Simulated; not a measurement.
# C5H4BClO at 2 levels of theory: results, times and hardware

C5H4BClO (SMILES O=CC1=CC(Cl)=CB1) has 12 atoms, and is taken here as neutral and with spin multiplicity 1. A run at the r²SCAN-D4/def2-SVP level (136 basis functions) took 9.1 s, on 2 threads of an Intel Xeon at 2.5 GHz (Skylake/Cascade Lake). Every run below took under ten seconds.

Neighbour distances include: C–Cl 1.70 Å, C–O 1.21 Å, C–C 1.35 to 1.48 Å, B–C 1.56 to 1.59 Å. Single points, run with an electronic-structure code. Each one ran with 2 threads of an Intel Xeon at 2.5 GHz (Skylake/Cascade Lake).
- r²SCAN-D4 (def2-SVP, 136 functions; no search from other starts): 9.1 s; energy −752.58425 hartree, HOMO–LUMO gap 1.41 eV
- HF (STO-3G, 48 functions): 2.3 s; energy −742.04813 hartree

No ratio is drawn from the two times, since the runs differ in settings.

The r²SCAN-D4/def2-SVP run was launched with `dft run input.yaml --threads 2 --pin off --max-ram 5220MiB --events-out events.jsonl --progress --plain --runs-dir runs`.

Times are wall-clock times, each measured once on a shared host, where other jobs can slow it. The times of the program are those of a development build of December 2026. Unless noted, its times include a search for a lower state from other starts. Results belong to these settings; their convergence is not shown here.
